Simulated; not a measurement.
# The cost of calculations on BSiNH5Cl3

BSiNH5Cl3 (SMILES [BH3-][NH2+][Si](Cl)(Cl)Cl) has 11 atoms, and is taken here as neutral and with spin multiplicity 1. A run at the r²SCAN-D4/def2-SVP level (125 basis functions) took 2.9 s, on 2 threads of an Arm Neoverse V2.

Neighbour distances include: Si–Cl 1.99 to 2.03 Å, Si–N 1.78 Å, B–N 1.72 Å, N–H 1.01 Å. Single points, computed with an electronic-structure code. Each one ran with 2 threads of an Arm Neoverse V2.
- r²SCAN-D4 (def2-SVP, 125 functions; no search from other starts): 2.9 s; energy −1752.12764 hartree, HOMO–LUMO gap 6.07 eV
- HF (STO-3G, 51 functions): 0.24 s; energy −1730.54165 hartree

No ratio is drawn from the two times, since the runs differ in settings.

The r²SCAN-D4/def2-SVP run was launched with `dft run input.yaml --threads 2 --pin off --max-ram 5220MiB --events-out events.jsonl --progress --plain --runs-dir runs`.

Each time is the wall time of a single run on a shared host, where other jobs can slow it. The times of the program are those of a development build of December 2026. Unless noted, its times include a search for a lower state from other starts. The results hold for the settings shown, and need not be converged.
